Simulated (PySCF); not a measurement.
# PbF3: results and run times by method

PbF3 has 4 atoms, and is taken here with a charge of +1 and with spin multiplicity 1. A run at the TPSSh level (68 basis functions) took 2.1 s in PySCF, on 2 threads of an Arm Neoverse V1, building on an earlier run.

Neighbour distances: Pb–F 2.00 to 2.01 Å. Single points with forces, computed with PySCF 2.14.0. Settings: Pb def2-SVP with ECP60, F def2-SVP (68 functions); density fitting; started from an earlier run. Each one ran with 2 threads of an Arm Neoverse V1.

| Method | Energy (hartree) | HOMO–LUMO gap (eV) | Wall time |
| --- | --- | --- | --- |
| BLYP | −491.73967 | 2.25 | 1.7 s |
| BP86 | −491.92064 | 2.25 | 1.7 s |
| M06-L | −491.86798 | 2.87 | 2.3 s |
| TPSSh | −491.69495 | 3.62 | 2.1 s |

No ratio to BLYP is drawn for M06-L or TPSSh, because of a start from an earlier run.

The TPSSh run was launched with `OMP_NUM_THREADS=2 python run.py`.

Times are wall-clock times, each measured once on a shared host, where other jobs can slow it. The results hold for the settings shown, and need not be converged.
